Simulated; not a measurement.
# What HF and r²SCAN cost for C4H6Se

C4H6Se (SMILES [SeH]C12CC1C2) has 11 atoms, and is taken here as neutral and with spin multiplicity 1. A run at the r²SCAN-D4/def2-SVP level (118 basis functions) took 1.9 s, on 2 threads of an Intel Xeon at 2.7 GHz. Every run below took under ten seconds.

Neighbour distances: C–Se 1.90 Å, C–C 1.49 to 1.51 Å, Se–H 1.45 Å, C–H 1.07 to 1.08 Å. Single points, run with an electronic-structure code. Hardware for each run: 2 threads of an Intel Xeon at 2.7 GHz.

| Method | Basis | Energy (hartree) | Wall time | Notes |
| --- | --- | --- | --- | --- |
| r²SCAN-D4 | def2-SVP (118 functions) | −2556.99735 | 1.9 s | no search from other starts |
| HF | STO-3G (44 functions) | −2526.56163 | 0.40 s |  |

No ratio is drawn from the two times, since the runs differ in settings.

The r²SCAN-D4/def2-SVP run was launched with `dft run input.yaml --threads 2 --pin off --max-ram 4350MiB --events-out events.jsonl --progress --plain --runs-dir runs`.

Each time is the wall time of a single run on a host shared with other jobs, which makes it rough. The times of the program are those of a development build of December 2026. Unless noted, its times include a search for a lower state from other starts. The results hold for the settings shown, and need not be converged.
